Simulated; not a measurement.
# Timings for Ge2Te: PBE, CCSD(T) and more

Ge2Te has 3 atoms, and is taken here as neutral and with spin multiplicity 1. A run at the CCSD(T)/def2-TZVPP level (146 basis functions) took 11 s, on 4 threads of an Intel Xeon Platinum 8488C (Sapphire Rapids), building on an earlier run.

Neighbour distances: Ge–Te 2.35 Å, Ge–Ge 2.33 Å. Single points, run with an electronic-structure code. Settings: no search from other starts; core potential; started from an earlier run. Each one ran with 4 threads of an Intel Xeon Platinum 8488C (Sapphire Rapids).
- LDA (def2-TZVP, 146 functions): 1.4 s; energy −4415.33216 hartree
- PBE-D4 (def2-TZVP, 146 functions; also forces): 3.0 s; energy −4421.39635 hartree, dipole 1.05 D
- r²SCAN-D4 (def2-TZVP, 146 functions): 6.0 s; energy −4422.09925 hartree
- PBE0-D4 (def2-TZVP, 146 functions): 5.5 s; energy −4421.50356 hartree, HOMO–LUMO gap 1.09 eV
- r²SCANh-D4 (def2-TZVP, 146 functions): 8.0 s; energy −4422.06913 hartree, HOMO–LUMO gap 0.36 eV
- CCSD(T) (def2-TZVPP, 146 functions; 22 frozen orbitals): 11 s; energy −4418.62999 hartree, correlation energy −0.92183 hartree

No ratio to PBE-D4/def2-TZVP is drawn for the higher levels, since the runs differ in settings.

The CCSD(T)/def2-TZVPP run was launched with `dft run in.yaml --threads 4 --pin off --events-out ev --progress --plain --max-ram 3916MiB`.

Each time is the wall time of a single run on a shared host, where other jobs can slow it. The program was a development build of December 2026, and later builds may differ in speed. Results belong to these settings; their convergence is not shown here.
